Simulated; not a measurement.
# Timings for Rb2CdI4: PBEsol and r²SCAN

The system is a crystal of composition Rb2CdI4. A relaxation of cell and atoms at the r²SCAN+rVV10 level (7 atoms, 6×6×6 k mesh) finished in 3.4 min, on 4 threads of an Arm Neoverse V1. Every run below took under five minutes.

Starting cell: 7 atoms, space group I4/mmm, edges of 9.854 Å, angles of 145.2°, 145.2° and 50.1°, 44.36 Å³ per atom. Relaxation of cell and atoms, run with an electronic-structure code. Further output: fields on a grid. Settings: plane waves to 500 eV with PAW; a 6×6×6 k mesh; no spin polarisation. r²SCAN+rVV10 took 3.4 min on 4 threads of an Arm Neoverse V1. Result: relaxed volume 44.59 Å³/atom, gap 2.00 eV.

Starting cell: 7 atoms, space group I4/mmm, edges of 10.712 Å, angles of 148.3°, 148.3° and 45.4°, 48.25 Å³ per atom. Relaxation of cell and atoms, run with an electronic-structure code. Settings: plane waves to 420 eV with PAW; a 6×6×6 k mesh; no spin polarisation. PBEsol took 86 s on 4 threads of an Arm Neoverse V1. Result: relaxed volume 44.36 Å³/atom, gap 1.63 eV.

The r²SCAN+rVV10 run was launched with `dft run input.yaml --threads 4 --pin off --max-ram 4608MiB --backend cpu --events-out ev --progress --plain --runs-dir out`.

Times are wall-clock times, each measured once on a shared host, where other jobs can slow it. The program was a development build of December 2026, and later builds may differ in speed. Gaps are read on the k mesh, which can miss the band edges. The results hold for the settings shown, and need not be converged.
